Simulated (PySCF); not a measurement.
# Timings for LiHF2: CAM-B3LYP and PBE0

LiHF2 has 4 atoms, and is taken here as neutral and with spin multiplicity 1. An NMR calculation at the PBE0/pcSseg-3 level (217 basis functions) needed 22 s in PySCF, on 1 thread of an Arm Neoverse N1. Every run below took under a minute.

Neighbour distances: Li–F 1.77 Å, Li–H 1.69 Å. TDDFT calculation with polarisability, run with PySCF 2.14.0 (with in-house routines). Settings: def2-TZVPD (106 functions); density fitting. CAM-B3LYP (6 singlets and 2 triplets) took 7.5 s on 1 thread of an Arm Neoverse N1. Result: lowest singlet excitation 7.82 eV, HOMO–LUMO gap 10.83 eV.

The geometry is the same as above. NMR calculation with field gradients, run with PySCF 2.14.0 (with in-house routines). Settings: pcSseg-3 (217 functions); density fitting. PBE0 took 22 s on 1 thread of an Arm Neoverse N1. Result: mean H shielding 13.17 ppm, HOMO–LUMO gap 8.92 eV.

Each time is the wall time of a single run on a shared host, where other jobs can slow it. The results hold for the settings shown, and need not be converged.
